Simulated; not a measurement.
# PHSe at 10 levels of theory: results, times and hardware

PHSe has 3 atoms, and is taken here with a charge of +1 and with spin multiplicity 2. A run at the CCSD(T)/def2-QZVPP level (189 basis functions) needed 35 min, on 1 thread of an Arm Neoverse V2.

Neighbour distances: P–Se 2.22 Å, Se–H 1.47 Å. Single points, run with an electronic-structure code.

| Method | Basis | Energy (hartree) | Correlation energy (hartree) | Wall time | Hardware | Notes |
| --- | --- | --- | --- | --- | --- | --- |
| BLYP | def2-QZVPP (189 functions) | −2743.28778 | – | 12 s | 1 thread, Arm Neoverse V2 | unrestricted |
| PBE | def2-QZVPP (189 functions) | −2742.72165 | – | 12 s | 1 thread, Arm Neoverse V2 | unrestricted |
| B97M-V | def2-QZVPP (189 functions) | −2742.69731 | – | 44 s | 1 thread, Arm Neoverse V2 | unrestricted |
| r²SCAN | def2-QZVPP (189 functions) | −2743.19124 | – | 30 s | 1 thread, Arm Neoverse V2 | unrestricted |
| HF | def2-QZVPP (189 functions) | −2740.92574 | – | 36 s | 1 thread, Arm Neoverse V2 | unrestricted |
| B3LYP | def2-QZVPP (189 functions) | −2743.28680 | – | 13 s | 1 thread, Arm Neoverse V2 | unrestricted |
| PBE0 | def2-QZVPP (189 functions) | −2742.81370 | – | 12 s | 1 thread, Arm Neoverse V2 | unrestricted |
| ωB97M-V | def2-QZVPP (189 functions) | −2743.06521 | – | 42 s | 1 thread, Arm Neoverse V2 | unrestricted |
| B2PLYP | def2-QZVPP (189 functions) | −2742.69477 | – | 27 s | 1 thread, Arm Neoverse V2 | 19 frozen orbitals; unrestricted |
| CCSD(T) | def2-TZVPP (104 functions) | −2741.16563 | −0.31474 | 6.5 s | 1 × NVIDIA H100 + 2 threads, AMD EPYC 7R13 (Zen 3) | 19 frozen orbitals; restricted open-shell |
| CCSD(T) | def2-QZVPP (189 functions) | −2741.24133 | −0.33344 | 35 min | 1 thread, Arm Neoverse V2 | 19 frozen orbitals; restricted open-shell |

No ratio to PBE/def2-QZVPP is drawn for the higher levels, because of different hardware or settings or searches for a lower state. ⟨S²⟩ of the unrestricted determinant reaches 1.40, against 0.75 for a pure spin state.

The CCSD(T)/def2-QZVPP run was launched with `dft run in.yaml --threads 1 --pin off --events-out ev --progress --plain --max-ram 2393MiB`.

Each time is the wall time of a single run on a host shared with other jobs, which makes it rough. Other jobs may have used the GPU too. The program was a development build of December 2026, and later builds may differ in speed. Unless noted, its times include a search for a lower state from other starts. The results hold for the settings shown, and need not be converged.
